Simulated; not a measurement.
How long does CCSD(T) take for CH6ClGaSi?

CH6ClGaSi has 10 atoms, and is taken here as neutral and with spin multiplicity 1. A run at the CCSD(T)/def2-TZVPP level (247 basis functions) finished in 2.4 min, on 4 threads of an Arm Neoverse V2. Every run below took under five minutes.

Neighbour distances include: Ga–Cl 2.78 Å, Ga–C 2.01 Å, Si–Cl 2.12 Å, Si–C 1.83 Å. Single points, computed with an electronic-structure code. Each one ran with 4 threads of an Arm Neoverse V2.

Method     Basis                       Energy (hartree)  Correlation energy (hartree)  HOMO–LUMO gap (eV)  Dipole (D)  Wall time  Notes
PBE-D4     def2-TZVPP (247 functions)  −2715.65625       –                             5.07                1.90        2.7 s      also forces
r²SCAN-D4  def2-TZVPP (247 functions)  −2716.25510       –                             5.66                1.97        6.0 s      also forces
B3LYP-D4   def2-TZVPP (247 functions)  −2716.45196       –                             6.60                1.99        6.0 s      also forces
PBE0-D4    def2-TZVPP (247 functions)  −2715.77393       –                             7.06                –           4.0 s
ωB97X-V    def2-TZVPP (247 functions)  −2716.04590       –                             11.31               –           9.0 s
B2PLYP     def2-TZVPP (247 functions)  −2715.68575       –                             –                   –           6.0 s      20 frozen orbitals
MP2        def2-QZVPP (466 functions)  −2714.20745       −1.01617                      –                   –           27 s       20 frozen orbitals
CCSD(T)    def2-TZVPP (247 functions)  −2713.93266       −0.80557                      –                   –           2.4 min    20 frozen orbitals

With matching settings and hardware, r²SCAN-D4/def2-TZVPP took about 2.3 times as long as PBE-D4/def2-TZVPP, and B3LYP-D4/def2-TZVPP about 2.3 times. No ratio to PBE-D4/def2-TZVPP is drawn for the other higher levels, since the runs differ in settings.

The CCSD(T)/def2-TZVPP run was launched with:
    dft run in.yaml --threads 4 --pin off --events-out ev --progress --plain --max-ram 10444MiB

Times are wall-clock times, each measured once on a shared host, where other jobs can slow it. The program was a development build of December 2026, and later builds may differ in speed. Unless noted, its times include a search for a lower state from other starts. The results hold for the settings shown, and need not be converged.
